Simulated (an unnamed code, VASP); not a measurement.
# Timings for Y4Pb4: r²SCAN

The system is an interface cell of composition Y4Pb4. A relaxation of the atoms and part of the cell at the r²SCAN level (8 atoms, 12×12×2 k mesh) needed 3.5 min in the unnamed code, on 2 threads of an AMD EPYC 9R14 (Zen 4).

Cell: 8 atoms, edges of 3.489, 3.489 and 27.598 Å, angles of 90°, 59.6° and 120°. Single point with forces, stress and fields on a grid, computed with VASP 6.6.1. Settings: plane waves to 400 eV with PAW (Pb_d, Y_sv); a 12×12×2 k mesh; no spin polarisation; symmetry off; PBEsol with 1 MPI rank on an Intel Xeon. Result: no gap.

Another structure of this composition, at the start: 8 atoms, edges of 3.607, 3.607 and 28.403 Å, angles of 90°, 59.5° and 120°. Relaxation of the atoms and part of the cell, run with the unnamed code. Further output: populations. Settings: plane waves to 500 eV with PAW; a 12×12×2 k mesh; no spin polarisation. r²SCAN took 3.5 min on 2 threads of an AMD EPYC 9R14 (Zen 4). Result: no gap.

The r²SCAN run was launched with `dft run input.yaml --threads 2 --pin off --max-ram 6144MiB --backend cpu --events-out ev --progress --plain --runs-dir out`.

Each time is the wall time of a single run on a shared host, where other jobs can slow it. The times of the unnamed code are those of a development build of December 2026. Results belong to these settings; their convergence is not shown here.
